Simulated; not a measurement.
The cost of calculations on C7H14

C7H14 has 21 atoms, and is taken here with a charge of +1 and with spin multiplicity 2. A run at the CCSD(T)/def2-TZVPP level (413 basis functions) took 6.6 min, on one NVIDIA H100 GPU and 2 threads of an AMD EPYC 7R13 (Zen 3). Every run below took under ten minutes.

Neighbour distances: C–C 1.52 to 1.54 Å, C–H 1.09 to 1.10 Å. Single points, run with an electronic-structure code. Settings: unrestricted. Each run used one NVIDIA H100 GPU and 2 threads of an AMD EPYC 7R13 (Zen 3).

Method     Basis                       Energy (hartree)  Correlation energy (hartree)  Wall time  Notes
PBE-D4     def2-TZVPP (413 functions)  −274.54401        –                             26 s
r²SCAN-D4  def2-TZVPP (413 functions)  −274.74656        –                             26 s
B3LYP-D4   def2-TZVPP (413 functions)  −274.94107        –                             26 s
PBE0-D4    def2-TZVPP (413 functions)  −274.57880        –                             20 s
ωB97M-V    def2-TZVPP (413 functions)  −274.73512        –                             23 s
B2PLYP     def2-TZVPP (413 functions)  −274.62683        –                             20 s       7 frozen orbitals
MP2        def2-QZVPP (819 functions)  −274.23135        −1.26019                      64 s       7 frozen orbitals
CCSD(T)    def2-TZVPP (413 functions)  −274.27565        −1.31736                      6.6 min    7 frozen orbitals

No ratio to PBE-D4/def2-TZVPP is drawn for the higher levels, because of different settings or searches for a lower state. A busy host probably lengthened the runs of PBE-D4/def2-TZVPP and B2PLYP/def2-TZVPP.

The CCSD(T)/def2-TZVPP run was launched with:
    dft run in.yaml --threads 2 --pin off --events-out ev --progress --plain --max-ram 32768MiB --backend cuda --devices 0, --max-vram 18GiB

Times are wall-clock times, each measured once on a shared host, where other jobs can slow it. Other jobs may have used the GPU too. The times of the program are those of a development build of December 2026. Unless noted, its times include a search for a lower state from other starts. The results hold for the settings shown, and need not be converged.
